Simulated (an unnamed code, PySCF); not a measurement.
The cost of calculations on Si2H3Cl3

Si2H3Cl3 has 8 atoms, and is taken here as neutral and with spin multiplicity 1. A run at the CCSD(T)/def2-TZVPP level (252 basis functions) finished in 2.8 s in the unnamed code, on one NVIDIA H100 GPU and 4 threads of an AMD EPYC 7R13 (Zen 3).

Neighbour distances: Si–Cl 2.04 Å, Si–Si 2.33 Å, Si–H 1.48 Å. The geometry need not be a minimum. Single points, run with the unnamed code.

Method     Basis                       Energy (hartree)  Correlation energy (hartree)  HOMO–LUMO gap (eV)  Wall time  Hardware                                            Notes
LDA        def2-TZVPP (252 functions)  −1954.81366       –                             –                   1.1 s      4 threads, AMD EPYC 7R13 (Zen 3)
PBE-D4     def2-TZVPP (252 functions)  −1960.75145       –                             –                   1.6 s      4 threads, AMD EPYC 7R13 (Zen 3)
B97M-V     def2-TZVPP (252 functions)  −1961.10599       –                             –                   6.0 s      4 threads, AMD EPYC 7R13 (Zen 3)
r²SCAN-D4  def2-TZVPP (252 functions)  −1961.46953       –                             –                   3.1 s      4 threads, AMD EPYC 7R13 (Zen 3)
B3LYP-D4   def2-TZVPP (252 functions)  −1961.70867       –                             –                   2.5 s      4 threads, AMD EPYC 7R13 (Zen 3)
PBE0-D4    def2-TZVPP (252 functions)  −1960.92076       –                             8.08                2.8 s      4 threads, AMD EPYC 7R13 (Zen 3)
ωB97M-V    def2-TZVPP (252 functions)  −1961.49731       –                             –                   6.5 s      4 threads, AMD EPYC 7R13 (Zen 3)
PBE-QIDH   def2-TZVPP (252 functions)  −1960.49299       –                             –                   4.1 s      4 threads, AMD EPYC 7R13 (Zen 3)                    25 frozen orbitals
MP2        def2-QZVPP (440 functions)  −1959.27291       −0.88469                      –                   1.7 s      1 × NVIDIA H100 + 4 threads, AMD EPYC 7R13 (Zen 3)  25 frozen orbitals
RPA@PBE    def2-TZVPP (252 functions)  −1959.63996       −1.37761                      –                   3.1 s      4 threads, AMD EPYC 7R13 (Zen 3)                    25 frozen orbitals
CCSD(T)    def2-TZVPP (252 functions)  −1959.24702       −0.91479                      –                   2.8 s      1 × NVIDIA H100 + 4 threads, AMD EPYC 7R13 (Zen 3)  25 frozen orbitals

With matching settings and hardware, ωB97M-V/def2-TZVPP took about 4.1 times as long as PBE-D4/def2-TZVPP, PBE-QIDH/def2-TZVPP about 2.6 times and RPA@PBE/def2-TZVPP about 1.9 times. No ratio to PBE-D4/def2-TZVPP is drawn for MP2/def2-QZVPP or CCSD(T)/def2-TZVPP, since the runs differ in hardware or settings.

Another geometry was used too. Neighbour distances: Si–Cl 2.03 Å, Si–Si 2.33 Å, Si–H 1.46 Å. Single points with forces, computed with PySCF 2.14.0. Hardware for each run: 1 thread of an Intel Xeon at 2.7 GHz.

Method  Basis                      Energy (hartree)  HOMO–LUMO gap (eV)  Dipole (D)
PBE     6-311+G** (168 functions)  −1960.71168       6.14                1.91
r²SCAN  6-31G (71 functions)       −1961.15561       6.80                3.04
HF      def2-SVP (105 functions)   −1957.64338       14.61               1.86
PBE0    def2-SVP (105 functions)   −1960.22191       8.28                1.63

Neighbour distances at the start: Si–Cl 2.08 to 2.15 Å, Si–Si 2.34 Å, Si–H 1.48 to 1.49 Å. Geometry optimisation, run with the unnamed code. Settings: def2-TZVP (203 functions). PBE0-D4 took 7.5 s on one NVIDIA H100 GPU and 4 threads of an AMD EPYC 7R13 (Zen 3). Result: energy −1960.92006 hartree, dipole 1.53 D.

The CCSD(T)/def2-TZVPP run was launched with:
    dft run in.yaml --threads 4 --pin off --events-out ev --progress --plain --max-ram 46080MiB --backend cuda --devices 0, --max-vram 37GiB

Times are wall-clock times, each measured once on a shared host, where other jobs can slow it. Other jobs may have used the GPU too. The unnamed code was a development build of December 2026, and later builds may differ in speed. Unless noted, its times include a search for a lower state from other starts. The results hold for the settings shown, and need not be converged.
